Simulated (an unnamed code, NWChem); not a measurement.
# What PBE and CCSD(T) cost for C2H7B

C2H7B has 10 atoms, and is taken here with a charge of −1 and with spin multiplicity 2. A run at the CCSD(T)/def2-TZVPD level (174 basis functions) needed 6.7 min in the unnamed code, on 4 threads of an Arm Neoverse V2, building on an earlier run.

Neighbour distances: C–C 1.56 Å, B–C 1.56 Å, C–H 1.10 Å, B–H 1.21 Å. Single points, computed with the unnamed code. Settings: def2-TZVPD (174 functions); unrestricted; no search from other starts; started from an earlier run. Hardware for each run: 4 threads of an Arm Neoverse V2.

| Method | Energy (hartree) | Correlation energy (hartree) | Wall time | Notes |
| --- | --- | --- | --- | --- |
| PBE-D4 | −105.10712 | – | 2.4 s |  |
| r²SCAN-D4 | −105.19497 | – | 4.4 s |  |
| PBE0-D4 | −105.12839 | – | 2.6 s |  |
| CCSD(T) | −104.99421 | −0.53772 | 6.7 min | 3 frozen orbitals |

No ratio to PBE-D4 is drawn for r²SCAN-D4, PBE0-D4 or CCSD(T), because of different settings or a start from an earlier run. The highest filled level lies above zero in at least one run, where the extra charge is then held only by the finite basis.

Another geometry was used too. Neighbour distances: C–C 1.53 Å, B–C 1.64 Å, C–H 1.09 to 1.11 Å, B–H 1.24 Å. Single points with forces, computed with NWChem 7.3.0. Settings: unrestricted.

| Method | Basis | Energy (hartree) | Hardware | Notes |
| --- | --- | --- | --- | --- |
| BP86 | cc-pVTZ | −105.26139 | 1 thread, Intel Xeon Platinum 8259CL (Cascade Lake) |  |
| B3LYP | 6-31G* | −105.21196 | 1 thread, Intel Xeon 6975P-C (Granite Rapids) | Cartesian functions |

The CCSD(T)/def2-TZVPD run was launched with `dft run in.yaml --threads 4 --pin off --events-out ev --progress --plain --max-ram 3916MiB`.

Each time is the wall time of a single run on a shared host, where other jobs can slow it. The times of the unnamed code are those of a development build of December 2026. The results hold for the settings shown, and need not be converged.
